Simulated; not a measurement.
# How long does CCSDT(Q) take for CHClGa?

CHClGa has 4 atoms, and is taken here with a charge of +1 and with spin multiplicity 5, which need not be its ground state. A run at the CCSDT(Q)/cc-pVDZ level (64 basis functions) took 91 s, on 1 thread of an Arm Neoverse V1.

Neighbour distances: Ga–Cl 2.14 Å, Ga–C 1.93 Å, Ga–H 1.55 Å. Single points, run with an electronic-structure code. Settings: cc-pVDZ (64 functions); unrestricted. Each run used 1 thread of an Arm Neoverse V1.

| Method | Energy (hartree) | Correlation energy (hartree) | Wall time | Notes |
| --- | --- | --- | --- | --- |
| PBE | −2422.62568 | – | 7.0 s |  |
| B97M-V | −2422.67248 | – | 27 s |  |
| r²SCAN | −2423.10207 | – | 17 s |  |
| HF | −2420.70180 | – | 6.0 s |  |
| B3LYP | −2423.21709 | – | 5.0 s |  |
| PBE0 | −2422.70532 | – | 6.0 s |  |
| ωB97M-V | −2423.00692 | – | 28 s |  |
| B2PLYP | −2422.55103 | – | 8.0 s | 20 frozen orbitals |
| RPA@PBE | −2421.09753 | −0.45792 | 12 s | 20 frozen orbitals |
| CCSD(T) | −2420.96667 | −0.26487 | 19 s | 20 frozen orbitals |
| CCSDT(Q) | −2420.96885 | −0.26705 | 91 s | 20 frozen orbitals |

No ratio to PBE is drawn for the higher levels, because of searches for a lower state. CCSDT(Q) lies 2.18 millihartree below CCSD(T).

The CCSDT(Q) run was launched with `dft run in.yaml --threads 1 --pin off --events-out ev --progress --plain --max-ram 2393MiB`.

Each time is the wall time of a single run on a shared host, where other jobs can slow it. The program was a development build of December 2026, and later builds may differ in speed. Unless noted, its times include a search for a lower state from other starts. The results hold for the settings shown, and need not be converged.
